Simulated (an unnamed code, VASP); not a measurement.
# What HSE06 cost for Cs7Pb8Cl24

The system is a supercell of composition Cs7Pb8Cl24 with a charge of −1 per cell. A run at the HSE06 level (39 atoms, 1×1×1 shifted k mesh) needed 12 s in the unnamed code, on one NVIDIA GB200 GPU and 8 threads of an Arm Neoverse V2.

Cell: 39 atoms, edges of 11.234 Å, angles of 90°, 36.36 Å³ per atom. Single point with forces, populations and analysis of states, run with the unnamed code. Settings: plane waves to 420 eV with PAW; a 1×1×1 shifted k mesh; no spin polarisation; symmetry off. HSE06 took 12 s on one NVIDIA GB200 GPU and 8 threads of an Arm Neoverse V2. Result: gap 4.28 eV, largest force 0.059 eV/Å.

Another structure of this composition: 39 atoms, edges of 11.210 Å, angles of 90°, 36.12 Å³ per atom. Single point with forces and stress, run with VASP 6.6.1. Settings: plane waves to 520 eV with PAW (Cl, Cs_sv, Pb_d); a 2×2×2 k mesh; no spin polarisation; PBE.

The HSE06 run was launched with `dft run in.yaml --threads 8 --pin off --max-ram 118750MiB --runs-dir r --events-out ev --progress --plain --backend cuda --devices 0, --max-vram 170GiB`.

Times are wall-clock times, each measured once on a host shared with other jobs, which makes it rough. Other jobs may have used the GPU too. The times of the unnamed code are those of a development build of December 2026. Gaps lie between the cell's highest filled and lowest empty level on the k mesh. Results belong to these settings; their convergence is not shown here.
